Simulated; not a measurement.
CH5NO2: results and run times by method

CH5NO2 (SMILES OCNO) has 9 atoms, and is taken here as neutral and with spin multiplicity 1. A run at the CCSD(T)/def2-TZVP level (154 basis functions) took 2.2 min, on 1 thread of an AMD EPYC (Zen 3). Every run below took under five minutes.

Neighbour distances include: N–O 1.43 Å, C–O 1.40 Å, C–N 1.45 Å, O–H 0.96 to 0.97 Å. Single points, computed with an electronic-structure code. Each one ran with 1 thread of an AMD EPYC (Zen 3).

Method     Basis                    Energy (hartree)  Wall time  Notes
r²SCAN-D4  def2-SVP (81 functions)  −245.92205        4.2 s      no search from other starts
HF         STO-3G (25 functions)    −241.66942        0.78 s

No ratio is drawn from the two times, since the runs differ in settings.

Another geometry was used too. Neighbour distances include: N–O 1.44 Å, C–O 1.41 Å, C–N 1.45 Å, O–H 0.97 Å. Single point, computed with an electronic-structure code. Settings: def2-TZVP (154 functions). CCSD(T) (4 frozen orbitals) took 2.2 min on 1 thread of an AMD EPYC (Zen 3). Result: energy −245.89105 hartree, correlation energy −0.91036 hartree.

The CCSD(T)/def2-TZVP run was launched with:
    dft run input.yaml --threads 1 --pin off --max-ram 2610MiB --events-out events.jsonl --progress --plain --runs-dir runs

Times are wall-clock times, each measured once on a host shared with other jobs, which makes it rough. The program was a development build of December 2026, and later builds may differ in speed. Unless noted, its times include a search for a lower state from other starts. The results hold for the settings shown, and need not be converged.
